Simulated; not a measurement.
# CHOP at 3 levels of theory: results, times and hardware

CHOP (SMILES O[C+]=[P]) has 4 atoms, and is taken here with a charge of +1 and with spin multiplicity 2. A run at the CCSD(T)/def2-TZVPP level (118 basis functions) needed 27 s, on 1 thread of an Arm Neoverse V1. Every run below took under a minute.

Neighbour distances: C–P 1.61 Å, C–O 1.23 Å, O–H 0.99 Å. Single points, computed with an electronic-structure code. Settings: unrestricted. Each run used 1 thread of an Arm Neoverse V1.

| Method | Basis | Energy (hartree) | Correlation energy (hartree) | Wall time | Notes |
| --- | --- | --- | --- | --- | --- |
| PBE0 | def2-TZVPD (129 functions) | −454.68138 | – | 6.6 s | also forces |
| CCSD(T) | def2-TZVPP (118 functions) | −454.26651 | −0.52466 | 27 s | 7 frozen orbitals |

No cost ratio is given, since the runs differ in settings. ⟨S²⟩ of the unrestricted determinant reaches 1.03, against 0.75 for a pure spin state. The T1 diagnostic reaches 0.053, so coupled cluster is less dependable here than usual.

Another geometry was used too. Neighbour distances: C–P 1.61 Å, C–O 1.24 Å, O–H 0.98 Å. Single point, run with an electronic-structure code. Settings: def2-SVP (51 functions); unrestricted; no search from other starts. r²SCAN-D4 took 2.0 s on 1 thread of an Arm Neoverse V1. Result: energy −454.59978 hartree.

The CCSD(T)/def2-TZVPP run was launched with `dft run input.yaml --threads 1 --pin off --max-ram 2610MiB --events-out events.jsonl --progress --plain --runs-dir runs`.

Times are wall-clock times, each measured once on a shared host, where other jobs can slow it. The times of the program are those of a development build of December 2026. Unless noted, its times include a search for a lower state from other starts. Results belong to these settings; their convergence is not shown here.
